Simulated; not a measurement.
# Ta3BN3: results and run times by method

The system is a crystal of composition Ta3BN3. A run at the r²SCAN level (7 atoms, 10×10×10 k mesh) took 66 s, on 1 thread of an Arm Neoverse V1.

Cell: 7 atoms, space group I4mm, edges of 5.317 Å, angles of 131.5°, 131.5° and 71°, 11.79 Å³ per atom. Single points with forces and stress, computed with an electronic-structure code. Settings: a 10×10×10 k mesh; no spin polarisation. Each run used 1 thread of an Arm Neoverse V1.

| Method | Basis | Gap (eV) | Pressure (GPa) | Largest force (eV/Å) | Wall time | Notes |
| --- | --- | --- | --- | --- | --- | --- |
| PBE | PAW, 420 eV | none | 0.0 | 0.001 | 3.8 min | also bands on a path, DOS, Bader charges, populations and fields on a grid |
| r²SCAN | PAW, 500 eV | none | −3.9 | 0.283 | 66 s |  |

No ratio is drawn from the two times, since the runs differ in settings.

The r²SCAN run was launched with `dft run input.yaml --threads 1 --pin off --max-ram 2560MiB --backend cpu --events-out ev --progress --plain --runs-dir out`.

Each time is the wall time of a single run on a shared host, where other jobs can slow it. The times of the program are those of a development build of December 2026. Results belong to these settings; their convergence is not shown here.
